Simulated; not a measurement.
# How long does r²SCAN take for EuCuGa?

The system is a crystal of composition EuCuGa. A relaxation of cell and atoms at the r²SCAN level (6 atoms, 8×8×6 k mesh) took 1.8 min, on 8 threads of an AMD EPYC 9R45 (Zen 5). Every run below took under five minutes.

Starting cell: 6 atoms, space group C2/m, edges of 5.592, 5.592 and 7.423 Å, angles of 128.8°, 128.8° and 47.6°, 20.79 Å³ per atom. Relaxations of cell and atoms, computed with an electronic-structure code. Further output: populations. Settings: an 8×8×6 k mesh; spin-polarised.

| Method | Basis | Relaxed volume (Å³/atom) | Gap (eV) | Net moment (μB) | Wall time | Hardware | Notes |
| --- | --- | --- | --- | --- | --- | --- | --- |
| PBE | PAW, 420 eV | 20.88 | none | 14.01 | 35 s | 8 threads, AMD EPYC 9R45 (Zen 5) |  |
| PBEsol | PAW, 420 eV | 19.51 | none | 13.94 | 3.0 min | 8 threads, Arm Neoverse V1 | also fields on a grid |
| r²SCAN | PAW, 500 eV | 20.47 | none | 14.15 | 1.8 min | 8 threads, AMD EPYC 9R45 (Zen 5) |  |

No ratio to PBE is drawn for r²SCAN, since the runs differ in settings.

The r²SCAN run was launched with `dft run input.yaml --threads 8 --pin off --max-ram 14336MiB --backend cpu --events-out ev --progress --plain --runs-dir out`.

Times are wall-clock times, each measured once on a shared host, where other jobs can slow it. The times of the program are those of a development build of December 2026. Some runs may not have reached the lowest state. The results hold for the settings shown, and need not be converged.
